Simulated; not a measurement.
How long does r²SCAN take for CsZn?

The system is a crystal of composition CsZn. A relaxation of cell and atoms at the r²SCAN level (4 atoms, 10×10×10 k mesh) finished in 3.1 min, on 1 thread of an Arm Neoverse V1. Every run below took under five minutes.

Starting cell: 4 atoms, space group Fd-3m, edges of 5.598 Å, angles of 60°, 31.01 Å³ per atom. Relaxation of cell and atoms, run with an electronic-structure code. Settings: plane waves to 500 eV with PAW; a 10×10×10 k mesh; no spin polarisation. r²SCAN took 3.1 min on 1 thread of an Arm Neoverse V1. Result: relaxed volume 38.70 Å³/atom, no gap.

Starting cell: 4 atoms, space group Fd-3m, edges of 5.561 Å, angles of 60°, 30.40 Å³ per atom. Relaxation of cell and atoms, run with an electronic-structure code. Settings: plane waves to 420 eV with PAW; a 10×10×10 k mesh; no spin polarisation. PBEsol took 52 s on 1 thread of an Arm Neoverse V2. Result: relaxed volume 34.88 Å³/atom, no gap.

The r²SCAN run was launched with:
    dft run input.yaml --threads 1 --pin off --max-ram 2560MiB --backend cpu --events-out ev --progress --plain --runs-dir out

Each time is the wall time of a single run on a shared host, where other jobs can slow it. The times of the program are those of a development build of December 2026. The results hold for the settings shown, and need not be converged.
